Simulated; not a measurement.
# Hf31GaO64 at 3 levels of theory: results, times and hardware

The system is a supercell of composition Hf31GaO64 with a charge of +1 per cell. A run at the HSE06 level (96 atoms, 1×1×1 shifted k mesh) needed 2.2 min, on one NVIDIA GB200 GPU and 8 threads of an Arm Neoverse V2. Every run below took under five minutes.

Cell: 96 atoms, edges of 10.589, 11.438 and 10.203 Å, angles of 90°, 90° and 62.4°, 11.41 Å³ per atom. Single points with forces, run with an electronic-structure code. Settings: a 1×1×1 k mesh; spin-polarised; total moment held. Each run used one NVIDIA H100 GPU and 4 threads of an AMD EPYC 7R13 (Zen 3).
- PBE (plane waves to 420 eV with PAW (an earlier set); started from an earlier run): 9.9 s; gap 0.09 eV, largest force 0.017 eV/Å, net moment 2.00 μB
- r²SCAN (plane waves to 500 eV with PAW (an earlier set)): 13 s; gap 0.10 eV, largest force 0.300 eV/Å, net moment 2.00 μB

No ratio is drawn from the two times, since the runs differ in settings.

Another structure of this composition: 96 atoms, edges of 10.192, 10.353 and 10.541 Å, angles of 90°, 99.6° and 90°, 11.42 Å³ per atom. Single point with forces, populations and analysis of states, computed with an electronic-structure code. Settings: plane waves to 420 eV with PAW; a 1×1×1 shifted k mesh; spin-polarised; symmetry off. HSE06 took 2.2 min on one NVIDIA GB200 GPU and 8 threads of an Arm Neoverse V2. Result: gap 0.49 eV, largest force 0.684 eV/Å, net moment 2.00 μB.

At one k point in this cell, the results of HSE06 may be off. The forces show that the atoms are well away from equilibrium.

The HSE06 run was launched with `dft run in.yaml --threads 8 --pin off --max-ram 118750MiB --runs-dir r --events-out ev --progress --plain --backend cuda --devices 0, --max-vram 170GiB`.

Times are wall-clock times, each measured once on a shared host, where other jobs can slow it. Other jobs may have used the GPU too. The program was a development build of December 2026, and later builds may differ in speed. With spin, its times can include a search for a lower state. Gaps lie between the cell's highest filled and lowest empty level on the k mesh. The results hold for the settings shown, and need not be converged.
